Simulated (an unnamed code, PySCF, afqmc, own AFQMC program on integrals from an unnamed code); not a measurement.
# GaHF: results and run times by method

GaHF has 3 atoms, and is taken here as neutral and with spin multiplicity 2. A run at the CCSDT(Q)/def2-TZVP level (85 basis functions) finished in 18 s in the unnamed code, on one NVIDIA H100 GPU and 1 thread of an AMD EPYC 7R13 (Zen 3).

Neighbour distances: Ga–F 1.77 Å, Ga–H 1.61 Å. Single points, run with the unnamed code. Each one ran with 1 thread of an Arm Neoverse V1.

| Method | Basis | Energy (hartree) | Correlation energy (hartree) | Dipole (D) | Wall time | Notes |
| --- | --- | --- | --- | --- | --- | --- |
| PBE | cc-pVDZ (46 functions) | −2024.87128 | – | – | 1.1 s | unrestricted |
| B97M-V | cc-pVDZ (46 functions) | −2024.85193 | – | – | 4.3 s | unrestricted |
| r²SCAN | cc-pVDZ (46 functions) | −2025.20699 | – | 2.01 | 3.1 s | unrestricted; also forces |
| HF | cc-pVDZ (46 functions) | −2023.24614 | – | – | 0.54 s | unrestricted |
| B3LYP | cc-pVDZ (46 functions) | −2025.31186 | – | – | 1.6 s | unrestricted |
| BHLYP | cc-pVDZ (46 functions) | −2025.19875 | – | – | 1.6 s | unrestricted |
| ωB97M-V | cc-pVDZ (46 functions) | −2025.12793 | – | 2.12 | 8.5 s | unrestricted; also forces |
| B2PLYP | cc-pVDZ (46 functions) | −2024.77252 | – | – | 1.8 s | 15 frozen orbitals; unrestricted |
| MP2 | cc-pVDZ (46 functions) | −2023.51107 | −0.26750 | – | 1.5 s | no frozen orbitals; restricted open-shell; also forces |
| RPA@PBE | cc-pVDZ (46 functions) | −2023.59686 | −0.39045 | – | 1.6 s | 15 frozen orbitals; unrestricted |
| FIC-NEVPT4(SD)(9,7) | STO-3G (24 functions) | −1999.64142 | – | – | 4.2 s | restricted open-shell |
| CCSD(T) | cc-pVDZ (46 functions) | −2023.50143 | −0.25530 | – | 3.0 s | 15 frozen orbitals; unrestricted; also forces |
| CCSDT(Q) | cc-pVDZ (46 functions) | −2023.50254 | −0.25640 | – | 14 s | 15 frozen orbitals; unrestricted |

No ratio to PBE/cc-pVDZ is drawn for the higher levels, because of different settings or searches for a lower state. CCSDT(Q)/cc-pVDZ lies 1.11 millihartree below CCSD(T)/cc-pVDZ.

Neighbour distances: Ga–F 1.77 Å, Ga–H 1.61 Å. Single point, computed with afqmc (an in-house AFQMC program). Settings: def2-TZVP (85 functions); unrestricted; 11 correlated electrons; integrals made beforehand. AFQMC/CISD (phaseless, with the CISD trial state; statistical error 0.15 millihartree) result: energy −2023.65461 hartree.

Neighbour distances: Ga–F 1.77 Å, Ga–H 1.61 Å. Single points, computed with PySCF 2.14.0. Settings: cc-pVDZ (46 functions); unrestricted. Each run used 1 thread of an Arm Neoverse V1.

| Method | Energy (hartree) | Correlation energy (hartree) | Dipole (D) | Notes |
| --- | --- | --- | --- | --- |
| PBE | −2024.87128 | – | 1.83 |  |
| r²SCAN | −2025.20699 | – | 2.01 |  |
| PBE0 | −2024.91034 | – | 2.12 |  |
| B2PLYP | −2024.77880 | – | – | 10 frozen orbitals |
| CCSD(T) | −2023.51973 | −0.27359 | – | 10 frozen orbitals |

No ratio to PBE is drawn for the higher levels, since the runs differ in settings.

Neighbour distances: Ga–F 1.77 Å, Ga–H 1.61 Å. Single points, run with the unnamed code. Settings: unrestricted.

| Method | Basis | Energy (hartree) | Correlation energy (hartree) | Wall time | Hardware | Notes |
| --- | --- | --- | --- | --- | --- | --- |
| PBE | def2-TZVP (85 functions) | −2024.95180 | – | 1.4 s | 1 thread, AMD EPYC 7R13 (Zen 3) |  |
| CCSD(T) | def2-TZVPP (93 functions) | −2023.65646 | −0.33264 | 10 s | 1 × NVIDIA H100 + 1 thread, AMD EPYC 7R13 (Zen 3) | 15 frozen orbitals |
| CCSDT(Q) | def2-TZVP (85 functions) | −2023.65492 | −0.33127 | 18 s | 1 × NVIDIA H100 + 1 thread, AMD EPYC 7R13 (Zen 3) | 15 frozen orbitals |

No ratio to PBE/def2-TZVP is drawn for CCSD(T)/def2-TZVPP or CCSDT(Q)/def2-TZVP, since the runs differ in hardware or settings.

The CCSDT(Q)/def2-TZVP run was launched with `dft run in.yaml --threads 1 --pin off --events-out ev --progress --plain --max-ram 24576MiB --backend cuda --devices 0, --max-vram 18GiB`.

Each time is the wall time of a single run on a host shared with other jobs, which makes it rough. Other jobs may have used the GPU too. The times of the unnamed code are those of a development build of December 2026. Unless noted, its times include a search for a lower state from other starts. The results hold for the settings shown, and need not be converged.
